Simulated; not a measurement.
# C3H10P: results and run times by method

C3H10P (SMILES C[PH+](C)C) has 14 atoms, and is taken here with a charge of +1 and with spin multiplicity 1. A run at the MP2/def2-QZVPP level (533 basis functions) took 77 s, on 4 threads of an Intel Xeon at 2.5 GHz (Skylake/Cascade Lake).

Neighbour distances: C–P 1.79 Å, P–H 1.40 Å, C–H 1.09 Å. Single points, computed with an electronic-structure code. Hardware for each run: 4 threads of an Intel Xeon at 2.5 GHz (Skylake/Cascade Lake).

| Method | Basis | Energy (hartree) | Correlation energy (hartree) | Wall time | Notes |
| --- | --- | --- | --- | --- | --- |
| LDA | def2-TZVPP | −459.09366 | – | 3.6 s |  |
| PBE-D4 | def2-TZVPP | −461.19845 | – | 4.9 s |  |
| r²SCAN-D4 | def2-TZVPP | −461.43061 | – | 8.0 s |  |
| B3LYP-D4 | def2-TZVPP | −461.57402 | – | 6.7 s |  |
| PBE0-D4 | def2-SVP (110 functions) | −461.00065 | – | 2.2 s |  |
| ωB97M-V | def2-TZVPP | −461.42127 | – | 14 s |  |
| B2PLYP | def2-TZVPP | −461.28398 | – | 13 s | 8 frozen orbitals |
| MP2 | def2-QZVPP (533 functions) | −460.77805 | −0.72807 | 77 s | 8 frozen orbitals |
| CCSD(T) | def2-TZVPP | −460.80173 | −0.76809 | 3.7 min | 8 frozen orbitals |

On like hardware and at like settings, ωB97M-V/def2-TZVPP took about 2.8 times as long as PBE-D4/def2-TZVPP, B2PLYP/def2-TZVPP about 2.6 times and CCSD(T)/def2-TZVPP about 45 times. No ratio to PBE-D4/def2-TZVPP is drawn for PBE0-D4/def2-SVP or MP2/def2-QZVPP, since the runs differ in settings.

The MP2/def2-QZVPP run was launched with `dft run input.yaml --threads 4 --pin off --max-ram 10240MiB --backend cpu --events-out ev --progress --plain --runs-dir out`.

Each time is the wall time of a single run on a shared host, where other jobs can slow it. The times of the program are those of a development build of December 2026. Unless noted, its times include a search for a lower state from other starts. The results hold for the settings shown, and need not be converged.
